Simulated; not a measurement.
# How long does CCSD(T) take for C2H5Cu?

C2H5Cu has 8 atoms, and is taken here as neutral and with spin multiplicity 1. A run at the CCSD(T)/def2-TZVPD level (167 basis functions) needed 27 s, on 4 threads of an Arm Neoverse V1, building on an earlier run. Every run below took under a minute.

Neighbour distances: Cu–C 2.07 Å, C–C 1.36 Å, Cu–H 1.51 Å, C–H 1.09 Å. Single points, run with an electronic-structure code. Settings: no search from other starts. Hardware for each run: 4 threads of an Arm Neoverse V1.

| Method | Basis | Energy (hartree) | Correlation energy (hartree) | HOMO–LUMO gap (eV) | Dipole (D) | Wall time | Notes |
| --- | --- | --- | --- | --- | --- | --- | --- |
| BLYP-D4 | def2-TZVP (137 functions) | −1719.80937 | – | 2.74 | – | 1.4 s | started from an earlier run |
| PBE-D4 | def2-TZVP (137 functions) | −1719.39358 | – | 2.68 | 3.95 | 1.6 s | started from an earlier run; also forces |
| r²SCAN-D4 | def2-TZVP (137 functions) | −1719.68240 | – | 2.94 | – | 2.8 s | started from an earlier run |
| HF | def2-TZVP (137 functions) | −1717.54179 | – | 10.49 | – | 0.85 s | started from an earlier run |
| B3LYP-D4 | def2-TZVP (137 functions) | −1719.80464 | – | 4.30 | – | 1.6 s | started from an earlier run |
| PBE0-D4 | def2-TZVP (137 functions) | −1719.39330 | – | 4.65 | – | 1.7 s | started from an earlier run |
| ωB97M-V | def2-TZVP (137 functions) | −1719.59410 | – | 8.99 | – | 5.5 s | started from an earlier run |
| PBE-QIDH | cc-pVDZ (96 functions) | −1719.18080 | – | – | – | 8.0 s | 7 frozen orbitals; unrestricted; also forces |
| MP2 | def2-TZVP (137 functions) | −1718.35202 | −0.81022 | – | – | 1.3 s | 11 frozen orbitals; started from an earlier run |
| RPA@PBE | def2-TZVP (137 functions) | −1718.62727 | −1.15223 | – | – | 2.5 s | 11 frozen orbitals; started from an earlier run |
| CCSD(T) | def2-TZVPD (167 functions) | −1718.34971 | −0.80737 | – | – | 27 s | 11 frozen orbitals; started from an earlier run |

No ratio to PBE-D4/def2-TZVP is drawn for the higher levels, since the runs differ in settings.

The CCSD(T)/def2-TZVPD run was launched with `dft run in.yaml --threads 4 --pin off --events-out ev --progress --plain --max-ram 3916MiB`.

Times are wall-clock times, each measured once on a host shared with other jobs, which makes it rough. The times of the program are those of a development build of December 2026. The results hold for the settings shown, and need not be converged.
